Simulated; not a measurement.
# Timings for C5H7BO: r²SCAN, CCSD(T) and more

C5H7BO (SMILES BC1OCC1C#C) has 14 atoms, and is taken here as neutral and with spin multiplicity 1. A run at the CCSD(T)/def2-SVP level (133 basis functions) needed 9.6 s, on 2 threads of an Intel Xeon 6975P-C (Granite Rapids). Every run below took under ten seconds.

Neighbour distances include: C–O 1.43 to 1.45 Å, C–C 1.21 to 1.58 Å, B–C 1.56 Å, C–H 1.07 to 1.11 Å. Single points, run with an electronic-structure code. Each run used 2 threads of an Intel Xeon 6975P-C (Granite Rapids).
- MP2 (def2-TZVPP, 315 functions; 7 frozen orbitals): 7.2 s; energy −294.05985 hartree, correlation energy −1.12456 hartree
- CCSD(T) (def2-SVP, 133 functions; 7 frozen orbitals): 9.6 s; energy −293.61156 hartree, correlation energy −1.00878 hartree

No ratio is drawn from the two times, since the runs differ in settings.

Another geometry was used too. Neighbour distances include: C–O 1.42 to 1.45 Å, C–C 1.20 to 1.56 Å, B–C 1.56 Å, C–H 1.05 to 1.10 Å. Single point, computed with an electronic-structure code. Settings: def2-SVP (133 functions); no search from other starts. r²SCAN-D4 took 1.3 s on 2 threads of an Intel Xeon 6975P-C (Granite Rapids). Result: energy −294.26730 hartree, HOMO–LUMO gap 3.46 eV.

The CCSD(T)/def2-SVP run was launched with `dft run input.yaml --threads 2 --pin off --max-ram 5220MiB --events-out events.jsonl --progress --plain --runs-dir runs`.

Each time is the wall time of a single run on a host shared with other jobs, which makes it rough. The program was a development build of December 2026, and later builds may differ in speed. Unless noted, its times include a search for a lower state from other starts. Results belong to these settings; their convergence is not shown here.
